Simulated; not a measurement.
C3H5B at 11 levels of theory: results, times and hardware

C3H5B (SMILES CC1=CB1) has 9 atoms, and is taken here as neutral and with spin multiplicity 1. A run at the CCSD(T)/def2-TZVPP level (194 basis functions) finished in 46 s, on 2 threads of an Arm Neoverse V1. Every run below took under a minute.

Neighbour distances: C–C 1.35 to 1.47 Å, B–C 1.46 to 1.47 Å, C–H 1.08 to 1.09 Å, B–H 1.18 Å. Single points, run with an electronic-structure code. Each run used 2 threads of an Arm Neoverse V1.

Method      Basis                       Energy (hartree)  Correlation energy (hartree)  HOMO–LUMO gap (eV)  Dipole (D)  Wall time  Notes
LDA         def2-TZVPP (194 functions)  −140.77304        –                             5.26                –           1.1 s
BLYP-D4     def2-TZVPP (194 functions)  −142.10778        –                             5.44                –           1.9 s
B97M-V      def2-TZVPP (194 functions)  −142.18846        –                             6.19                –           8.5 s
r²SCAN-D4   def2-TZVPP (194 functions)  −142.07709        –                             5.97                1.58        4.2 s      also forces
HSE06-D4    def2-TZVPP (194 functions)  −141.98069        –                             7.04                –           2.9 s
PBE0-D4     def2-TZVPP (194 functions)  −141.99022        –                             7.83                –           2.6 s
r²SCANh-D4  def2-TZVPP (194 functions)  −142.07258        –                             6.85                –           4.3 s
B2PLYP      def2-TZVPP (194 functions)  −142.03125        –                             –                   –           4.3 s      4 frozen orbitals
MP2         def2-QZVPP (378 functions)  −141.81453        −0.61002                      –                   –           17 s       4 frozen orbitals
RPA@PBE     def2-TZVPP (194 functions)  −142.12891        −0.96337                      –                   –           4.4 s      4 frozen orbitals
CCSD(T)     def2-TZVPP (194 functions)  −141.83082        −0.63260                      –                   –           46 s       4 frozen orbitals

On like hardware and at like settings, B2PLYP/def2-TZVPP took about 3.7 times as long as LDA/def2-TZVPP, RPA@PBE/def2-TZVPP about 3.8 times and CCSD(T)/def2-TZVPP about 40 times. No ratio to LDA/def2-TZVPP is drawn for r²SCAN-D4/def2-TZVPP or MP2/def2-QZVPP, since the runs differ in settings.

The CCSD(T)/def2-TZVPP run was launched with:
    dft run in.yaml --threads 2 --pin off --events-out ev --progress --plain --max-ram 4352MiB

Each time is the wall time of a single run on a shared host, where other jobs can slow it. The times of the program are those of a development build of December 2026. Unless noted, its times include a search for a lower state from other starts. Results belong to these settings; their convergence is not shown here.
